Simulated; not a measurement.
# The cost of calculations on CH3MgSSi

CH3MgSSi has 7 atoms, and is taken here with a charge of +1 and with spin multiplicity 1. A run at the r²SCAN-D4/def2-SVP level (83 basis functions) finished in 1.9 s, on 2 threads of an Intel Xeon at 2.7 GHz. Every run below took under ten seconds.

Neighbour distances include: Si–S 2.04 Å, Mg–S 2.43 Å, Mg–Si 3.12 Å, Si–C 1.76 Å. Single points, run with an electronic-structure code. Each run used 2 threads of an Intel Xeon at 2.7 GHz.
- r²SCAN-D4 (def2-SVP, 83 functions; no search from other starts): 1.9 s; energy −926.94447 hartree
- HF (STO-3G, 35 functions): 0.22 s; energy −914.80958 hartree

No ratio is drawn from the two times, since the runs differ in settings.

The r²SCAN-D4/def2-SVP run was launched with `dft run input.yaml --threads 2 --pin off --max-ram 4350MiB --events-out events.jsonl --progress --plain --runs-dir runs`.

Each time is the wall time of a single run on a shared host, where other jobs can slow it. The program was a development build of December 2026, and later builds may differ in speed. Unless noted, its times include a search for a lower state from other starts. The results hold for the settings shown, and need not be converged.
